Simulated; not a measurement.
# The cost of calculations on NbAgTe2Br3

The system is a crystal of composition NbAgTe2Br3. A run at the r²SCAN level (7 atoms, 8×6×4 k mesh) took 3.0 min, on 1 thread of an Arm Neoverse V2. Every run below took under five minutes.

Starting cell: 7 atoms, space group P2, edges of 4.429, 6.513 and 8.051 Å, angles of 90°, 100.8° and 90°, 32.59 Å³ per atom. Relaxation of cell and atoms, computed with an electronic-structure code. Settings: plane waves to 420 eV with PAW; a 3×2×2 k mesh; no spin polarisation. PBE took 2.2 min on 1 thread of an Arm Neoverse V2. Result: relaxed volume 35.64 Å³/atom, no gap.

Another cell: 7 atoms, edges of 3.587, 7.105 and 10.454 Å, angles of 90°, 89.9° and 90°, 38.06 Å³ per atom. Single point with forces and stress, run with an electronic-structure code. Settings: plane waves to 500 eV with PAW; an 8×6×4 k mesh; no spin polarisation. r²SCAN took 3.0 min on 1 thread of an Arm Neoverse V2. Result: no gap, pressure −0.8 GPa, largest force 0.173 eV/Å.

The r²SCAN run was launched with `dft run input.yaml --threads 1 --pin off --max-ram 2560MiB --backend cpu --events-out ev --progress --plain --runs-dir out`.

Times are wall-clock times, each measured once on a host shared with other jobs, which makes it rough. The times of the program are those of a development build of December 2026. The 3×2×2 mesh is coarse, and a denser one would cost more. The results hold for the settings shown, and need not be converged.
